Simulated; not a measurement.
# SiICl2 at 12 levels of theory: results, times and hardware

SiICl2 (SMILES Cl[Si](Cl)I) has 4 atoms, and is taken here as neutral and with spin multiplicity 2. A run at the CCSD(T)/def2-TZVPP level (176 basis functions) finished in 19 s, on 4 threads of an AMD EPYC 9R45 (Zen 5). Every run below took under a minute.

Neighbour distances: Si–I 2.44 Å, Si–Cl 2.05 Å. Single points, run with an electronic-structure code. Settings: unrestricted; core potential.

| Method | Basis | Energy (hartree) | Correlation energy (hartree) | Dipole (D) | Wall time | Hardware | Notes |
| --- | --- | --- | --- | --- | --- | --- | --- |
| LDA | def2-TZVPP (176 functions) | −1503.20830 | – | – | 0.50 s | 4 threads, AMD EPYC 9R45 (Zen 5) |  |
| BLYP-D4 | def2-TZVPP (176 functions) | −1507.69487 | – | – | 0.80 s | 4 threads, AMD EPYC 9R45 (Zen 5) |  |
| B97M-V | def2-TZVPP (176 functions) | −1507.41201 | – | – | 2.4 s | 4 threads, AMD EPYC 9R45 (Zen 5) |  |
| r²SCAN-D4 | def2-TZVPP (176 functions) | −1507.77834 | – | 0.49 | 1.8 s | 4 threads, AMD EPYC 9R45 (Zen 5) | also forces |
| HF | def2-SVPD (113 functions) | −1504.32398 | – | – | 3.9 s | 1 thread, AMD EPYC 9R45 (Zen 5) |  |
| CAM-B3LYP-D4 | def2-TZVPP (176 functions) | −1507.78011 | – | – | 1.6 s | 4 threads, AMD EPYC 9R45 (Zen 5) |  |
| HSE06-D4 | def2-TZVPP (176 functions) | −1507.31764 | – | – | 1.4 s | 4 threads, AMD EPYC 9R45 (Zen 5) |  |
| PBE0-D4 | def2-TZVPP (176 functions) | −1507.34078 | – | – | 1.3 s | 4 threads, AMD EPYC 9R45 (Zen 5) |  |
| PBE-QIDH | def2-TZVPP (176 functions) | −1506.92733 | – | – | 1.9 s | 4 threads, AMD EPYC 9R45 (Zen 5) | 19 frozen orbitals |
| MP2 | def2-QZVPP (292 functions) | −1505.95975 | −1.18322 | – | 3.4 s | 4 threads, AMD EPYC 9R45 (Zen 5) | 19 frozen orbitals |
| RPA@PBE | def2-TZVPP (176 functions) | −1506.07871 | −1.39173 | – | 1.5 s | 4 threads, AMD EPYC 9R45 (Zen 5) | 19 frozen orbitals |
| CCSD(T) | def2-TZVPP (176 functions) | −1505.74286 | −1.00189 | – | 19 s | 4 threads, AMD EPYC 9R45 (Zen 5) | 19 frozen orbitals |

No ratio to LDA/def2-TZVPP is drawn for the higher levels, because of different settings or searches for a lower state.

The CCSD(T)/def2-TZVPP run was launched with `dft run in.yaml --threads 4 --pin off --events-out ev --progress --plain --max-ram 10444MiB`.

Times are wall-clock times, each measured once on a shared host, where other jobs can slow it. The times of the program are those of a development build of December 2026. Unless noted, its times include a search for a lower state from other starts. Results belong to these settings; their convergence is not shown here.
